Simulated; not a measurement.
# What PBE and CCSD(T) cost for Mg2H2O

Mg2H2O has 5 atoms, and is taken here as neutral and with spin multiplicity 1. A run at the CCSD(T)/def2-TZVPP level (123 basis functions) took 5.5 s, on 2 threads of an Arm Neoverse V2. Every run below took under ten seconds.

Neighbour distances: Mg–Mg 2.84 Å, Mg–O 1.77 Å, Mg–H 1.72 Å, O–H 0.95 Å. Single points, run with an electronic-structure code. Settings: def2-TZVPP (123 functions). Hardware for each run: 2 threads of an Arm Neoverse V2.

| Method | Energy (hartree) | Correlation energy (hartree) | HOMO–LUMO gap (eV) | Wall time | Notes |
| --- | --- | --- | --- | --- | --- |
| PBE-D4 | −476.31128 | – | – | 0.75 s |  |
| r²SCAN-D4 | −476.54673 | – | – | 2.1 s |  |
| B3LYP-D4 | −476.69230 | – | – | 1.1 s |  |
| PBE0-D4 | −476.34804 | – | 4.60 | 0.90 s |  |
| ωB97M-V | −476.58788 | – | – | 4.1 s |  |
| CCSD(T) | −475.99196 | −0.68359 | – | 5.5 s | 3 frozen orbitals |

With matching settings and hardware, ωB97M-V took about 2.0 times as long as r²SCAN-D4, and CCSD(T) about 2.6 times. No ratio to r²SCAN-D4 is drawn for PBE0-D4, because of a very short run.

The CCSD(T) run was launched with `dft run in.yaml --threads 2 --pin off --events-out ev --progress --plain --max-ram 4352MiB`.

Times are wall-clock times, each measured once on a shared host, where other jobs can slow it. The times of the program are those of a development build of December 2026. Unless noted, its times include a search for a lower state from other starts. The results hold for the settings shown, and need not be converged.
